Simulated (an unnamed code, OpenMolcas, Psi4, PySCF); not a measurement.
# What PBE and CCSD(T) cost for C2H7N

C2H7N has 10 atoms, and is taken here with a charge of +1 and with spin multiplicity 2. A run at the CCSD(T)/cc-pVDZ level (77 basis functions) took 38 s in the unnamed code, on 1 thread of an Arm Neoverse V1.

Neighbour distances: C–N 1.45 Å, C–C 1.52 Å, N–H 1.01 Å, C–H 1.09 Å. Single points, run with the unnamed code. Settings: cc-pVDZ (77 functions); unrestricted. Each one ran with 1 thread of an Arm Neoverse V1.

| Method | Energy (hartree) | Correlation energy (hartree) | Wall time | Notes |
| --- | --- | --- | --- | --- |
| PBE | −134.65190 | – | 8.1 s |  |
| revPBE | −134.79940 | – | 8.4 s |  |
| r²SCAN | −134.75584 | – | 14 s |  |
| HF | −133.96430 | – | 2.2 s |  |
| B3LYP | −134.83784 | – | 9.9 s |  |
| HSE06 | −134.66658 | – | 11 s |  |
| PBE0 | −134.67436 | – | 10 s |  |
| B2PLYP | −134.67837 | – | 12 s | 3 frozen orbitals |
| MP2 | −134.39027 | −0.42597 | 2.5 s | 3 frozen orbitals |
| RPA@PBE | −134.67823 | −0.75094 | 16 s | 3 frozen orbitals |
| CCSD(T) | −134.45286 | −0.48856 | 38 s | 3 frozen orbitals |

No ratio to PBE is drawn for the higher levels, because of different settings or searches for a lower state. MP2 gives 87 % of the correlation energy of CCSD(T).

The geometry is the same as above. Single points, computed with Psi4 1.11. Settings: cc-pVDZ (77 functions); unrestricted.

| Method | Energy (hartree) | Correlation energy (hartree) | Hardware | Notes |
| --- | --- | --- | --- | --- |
| PBE | −134.65190 | – | 1 thread, AMD EPYC 9R14 (Zen 4) |  |
| r²SCAN | −134.75584 | – | 1 thread, AMD EPYC 9R14 (Zen 4) |  |
| HF | −133.96430 | – | 1 thread, AMD EPYC 9R45 (Zen 5) |  |
| HSE06 | −134.68505 | – | 1 thread, AMD EPYC 7R43 (Zen 3) |  |
| DSD-PBEP86 | −134.53586 | – | 1 thread, Intel Xeon Platinum 8488C (Sapphire Rapids) | 3 frozen orbitals; density fitting for correlation |
| MP2 | −134.39027 | −0.42597 | 1 thread, AMD EPYC 9R45 (Zen 5) | 3 frozen orbitals |
| MP3 | −134.43127 | −0.46697 | 1 thread, Intel Xeon Platinum 8488C (Sapphire Rapids) | 3 frozen orbitals |
| CCSD | −134.44017 | −0.47587 | 1 thread, AMD EPYC 9R45 (Zen 5) | 3 frozen orbitals |

No ratio to PBE is drawn for the higher levels, since the runs differ in hardware or settings. MP2 gives 90 % of the correlation energy of CCSD.

The geometry is the same as above. Single points, run with PySCF 2.14.0. Settings: cc-pVDZ (77 functions); unrestricted.

| Method | Energy (hartree) | Correlation energy (hartree) | Hardware | Notes |
| --- | --- | --- | --- | --- |
| PBE | −134.65190 | – | 1 thread, Arm Neoverse V1 |  |
| r²SCAN | −134.75584 | – | 1 thread, Arm Neoverse V1 |  |
| B3LYP | −134.83784 | – | 1 thread, Arm Neoverse V1 |  |
| B2PLYP | −134.67837 | – | 1 thread, Intel Xeon 6975P-C (Granite Rapids) | 3 frozen orbitals |
| CCSD(T) | −134.45286 | −0.48856 | 1 thread, Arm Neoverse V1 | 3 frozen orbitals |

The geometry is the same as above. Single points, run with OpenMolcas 26.06. Settings: cc-pVDZ (77 functions). Each run used 1 thread of an Arm Neoverse V1.

| Method | Energy (hartree) | Notes |
| --- | --- | --- |
| PBE | −134.65190 | unrestricted |
| r²SCAN | −134.75583 | unrestricted |
| HF | −133.96430 | unrestricted |
| B3LYP | −134.83784 | unrestricted |
| CCSD(T) | −134.45285 | 3 frozen orbitals; restricted open-shell |

The CCSD(T) (unnamed code) run was launched with `dft run molecule.yaml --threads 1 --pin off --max-ram 3480MiB --events-out events.jsonl --progress --plain --runs-dir runs`.

Times are wall-clock times, each measured once on a host shared with other jobs, which makes it rough. The unnamed code was a development build of December 2026, and later builds may differ in speed. Unless noted, its times include a search for a lower state from other starts. Results belong to these settings; their convergence is not shown here.
